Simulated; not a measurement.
# How long does r²SCAN take for In2H4O2F2?

In2H4O2F2 has 10 atoms, and is taken here as neutral and with spin multiplicity 1. A run at the r²SCAN-D4/def2-SVP level (128 basis functions) took 5.4 s, on 2 threads of an Intel Xeon at 2.5 GHz (Skylake/Cascade Lake). Every run below took under ten seconds.

Neighbour distances: In–F 2.46 Å, O–H 0.96 to 0.97 Å. No bond of normal length joins its 5 pieces, which come within 1.83 Å. Single points, computed with an electronic-structure code. Each run used 2 threads of an Intel Xeon at 2.5 GHz (Skylake/Cascade Lake).

| Method | Basis | Energy (hartree) | HOMO–LUMO gap (eV) | Wall time | Notes |
| --- | --- | --- | --- | --- | --- |
| r²SCAN-D4 | def2-SVP (128 functions) | −732.68210 | 4.61 | 5.4 s | no search from other starts; core potential |
| HF | STO-3G (78 functions) | −11711.68063 | – | 3.9 s |  |

No cost ratio is given, since the runs differ in settings.

The r²SCAN-D4/def2-SVP run was launched with `dft run input.yaml --threads 2 --pin off --max-ram 6090MiB --events-out events.jsonl --progress --plain --runs-dir runs`.

Each time is the wall time of a single run on a host shared with other jobs, which makes it rough. The times of the program are those of a development build of December 2026. Unless noted, its times include a search for a lower state from other starts. The results hold for the settings shown, and need not be converged.
